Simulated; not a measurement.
# The cost of calculations on W17Se35Cl

The system is a supercell of composition W17Se35Cl. A run at the HSE06 level (53 atoms, 1×1×1 shifted k mesh) took 2.6 min, on one NVIDIA H100 GPU and 2 threads of an AMD EPYC 7R13 (Zen 3), building on an earlier run. Every run below took under five minutes.

Cell: 53 atoms, edges of 9.750, 9.750 and 12.826 Å, angles of 90°, 90° and 120°, 19.92 Å³ per atom. Single points with forces, computed with an electronic-structure code. Settings: a 1×1×1 shifted k mesh; spin-polarised; total moment held. Each run used one NVIDIA H100 GPU and 2 threads of an AMD EPYC 7R13 (Zen 3).
- PBE (plane waves to 550 eV with PAW (an earlier set)): 7.7 s; gap 0.22 eV, largest force 0.015 eV/Å, net moment 1.00 μB
- r²SCAN (plane waves to 500 eV with PAW (an earlier set)): 17 s; gap 0.37 eV, largest force 0.419 eV/Å, net moment 1.00 μB
- HSE06 (plane waves to 420 eV with PAW (an earlier set); started from an earlier run; also populations, field gradients and analysis of states): 2.6 min; largest force 0.605 eV/Å

No ratio to PBE is drawn for r²SCAN or HSE06, since the runs differ in settings. At one k point in this cell, the results of HSE06 may be off.

Each time is the wall time of a single run on a host shared with other jobs, which makes it rough. Other jobs may have used the GPU too. The program was a development build of December 2026, and later builds may differ in speed. With spin, its times can include a search for a lower state. Gaps lie between the cell's highest filled and lowest empty level on the k mesh. The 1×1×1 mesh is coarse, and a denser one would cost more. Results belong to these settings; their convergence is not shown here.
